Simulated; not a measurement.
# The cost of calculations on C5H5ClO2Si

C5H5ClO2Si (SMILES O=C(Cl)c1ccc([SiH3])o1) has 14 atoms, and is taken here as neutral and with spin multiplicity 1. A run at the CCSD(T)/def2-SVP level (159 basis functions) finished in 51 s, on 4 threads of an Arm Neoverse V1.

Neighbour distances include: C–Cl 1.79 Å, Si–C 1.88 Å, C–O 1.19 to 1.35 Å, C–C 1.37 to 1.46 Å. Single points, run with an electronic-structure code. Each run used 4 threads of an Arm Neoverse V1.
- MP2 (def2-TZVPP, 371 functions; 17 frozen orbitals): 15 s; energy −1092.08699 hartree, correlation energy −1.55129 hartree
- CCSD(T) (def2-SVP, 159 functions; 17 frozen orbitals): 51 s; energy −1091.21919 hartree, correlation energy −1.33946 hartree

No cost ratio is given, since the runs differ in settings.

Another geometry was used too. Neighbour distances include: C–Cl 1.77 Å, Si–C 1.88 Å, C–O 1.19 to 1.35 Å, C–C 1.38 to 1.44 Å. Single point, computed with an electronic-structure code. Settings: def2-SVP (159 functions); no search from other starts. r²SCAN-D4 took 2.7 s on 4 threads of an Arm Neoverse V1. Result: energy −1092.93721 hartree.

The CCSD(T)/def2-SVP run was launched with `dft run input.yaml --threads 4 --pin off --max-ram 7830MiB --events-out events.jsonl --progress --plain --runs-dir runs`.

Times are wall-clock times, each measured once on a shared host, where other jobs can slow it. The program was a development build of December 2026, and later builds may differ in speed. Unless noted, its times include a search for a lower state from other starts. Results belong to these settings; their convergence is not shown here.
